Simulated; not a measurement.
# Si4H10SO at 3 levels of theory: results, times and hardware

Si4H10SO (SMILES [SiH3][SiH2][SiH2]O[SiH2]S) has 16 atoms, and is taken here as neutral and with spin multiplicity 1. A run at the CCSD(T)/def2-SVP level (154 basis functions) needed 25 s, on 4 threads of an Arm Neoverse V1. Every run below took under a minute.

Neighbour distances include: Si–S 2.16 Å, Si–Si 2.36 Å, Si–O 1.66 to 1.67 Å, S–H 1.35 Å. Single points, run with an electronic-structure code. Hardware for each run: 4 threads of an Arm Neoverse V1.

| Method | Basis | Energy (hartree) | Correlation energy (hartree) | Wall time | Notes |
| --- | --- | --- | --- | --- | --- |
| MP2 | def2-TZVPP (381 functions) | −1635.07043 | −0.91018 | 14 s | 26 frozen orbitals |
| CCSD(T) | def2-SVP (154 functions) | −1634.33328 | −0.82718 | 25 s | 26 frozen orbitals |

No ratio is drawn from the two times, since the runs differ in settings.

Another geometry was used too. Neighbour distances include: Si–S 2.15 Å, Si–Si 2.31 to 2.32 Å, Si–O 1.60 to 1.65 Å, S–H 1.32 Å. Single point, run with an electronic-structure code. Settings: def2-SVP (154 functions); no search from other starts. r²SCAN-D4 took 2.6 s on 4 threads of an Arm Neoverse V1. Result: energy −1636.76577 hartree.

The CCSD(T)/def2-SVP run was launched with `dft run input.yaml --threads 4 --pin off --max-ram 7830MiB --events-out events.jsonl --progress --plain --runs-dir runs`.

Times are wall-clock times, each measured once on a host shared with other jobs, which makes it rough. The program was a development build of December 2026, and later builds may differ in speed. Unless noted, its times include a search for a lower state from other starts. Results belong to these settings; their convergence is not shown here.
